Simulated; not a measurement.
# AlBSi2H5F: results and run times by method

AlBSi2H5F has 10 atoms, and is taken here as neutral and with spin multiplicity 1. A run at the r²SCAN-D4/def2-SVP level (107 basis functions) finished in 1.0 s, on 2 threads of an Intel Xeon 6975P-C (Granite Rapids). Every run below took under ten seconds.

Neighbour distances include: Si–Si 2.30 Å, Al–Si 2.88 Å, Al–F 1.66 Å, B–Si 1.84 Å. Single points, run with an electronic-structure code. Each one ran with 2 threads of an Intel Xeon 6975P-C (Granite Rapids).

| Method | Basis | Energy (hartree) | HOMO–LUMO gap (eV) | Wall time | Notes |
| --- | --- | --- | --- | --- | --- |
| r²SCAN-D4 | def2-SVP (107 functions) | −948.58440 | 1.71 | 1.0 s | no search from other starts |
| HF | STO-3G (42 functions) | −935.43069 | – | 0.16 s |  |

No ratio is drawn from the two times, since the runs differ in settings.

The r²SCAN-D4/def2-SVP run was launched with `dft run input.yaml --threads 2 --pin off --max-ram 4350MiB --events-out events.jsonl --progress --plain --runs-dir runs`.

Times are wall-clock times, each measured once on a host shared with other jobs, which makes it rough. The times of the program are those of a development build of December 2026. Unless noted, its times include a search for a lower state from other starts. Results belong to these settings; their convergence is not shown here.
